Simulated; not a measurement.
# Timings for CuIn15O23: PBE, HSE06 and more

The system is a supercell of composition CuIn15O23 with a charge of −1 per cell. A run at the HSE06 level (39 atoms, 1×1×1 shifted k mesh) finished in 3.9 min, on 8 threads of an Intel Xeon Platinum 8488C (Sapphire Rapids), building on an earlier run. Every run below took under five minutes.

Cell: 39 atoms, edges of 8.910 Å, angles of 109.5°, 13.96 Å³ per atom. Single points with forces, computed with an electronic-structure code. Settings: a 1×1×1 shifted k mesh; spin-polarised; total moment held. Hardware for each run: 8 threads of an Intel Xeon Platinum 8488C (Sapphire Rapids).
- PBE (plane waves to 550 eV with PAW (an earlier set)): 15 s; gap 0.16 eV, largest force 0.013 eV/Å, net moment 1.00 μB
- r²SCAN (plane waves to 500 eV with PAW (an earlier set)): 23 s; gap 0.32 eV, largest force 0.196 eV/Å, net moment 1.00 μB
- HSE06 (plane waves to 420 eV with PAW (an earlier set); started from an earlier run; also populations, field gradients and analysis of states): 3.9 min; gap 1.14 eV, largest force 0.455 eV/Å, net moment 1.00 μB

No ratio to PBE is drawn for r²SCAN or HSE06, since the runs differ in settings. At one k point in this cell, the results of HSE06 may be off.

The HSE06 run was launched with `dft run input.yaml --threads 8 --pin off --max-ram 18841MiB --backend cpu --events-out ev --progress --plain --runs-dir out`.

Times are wall-clock times, each measured once on a host shared with other jobs, which makes it rough. The program was a development build of December 2026, and later builds may differ in speed. With spin, its times can include a search for a lower state. Gaps lie between the cell's highest filled and lowest empty level on the k mesh. The 1×1×1 mesh is coarse, and a denser one would cost more. The results hold for the settings shown, and need not be converged.
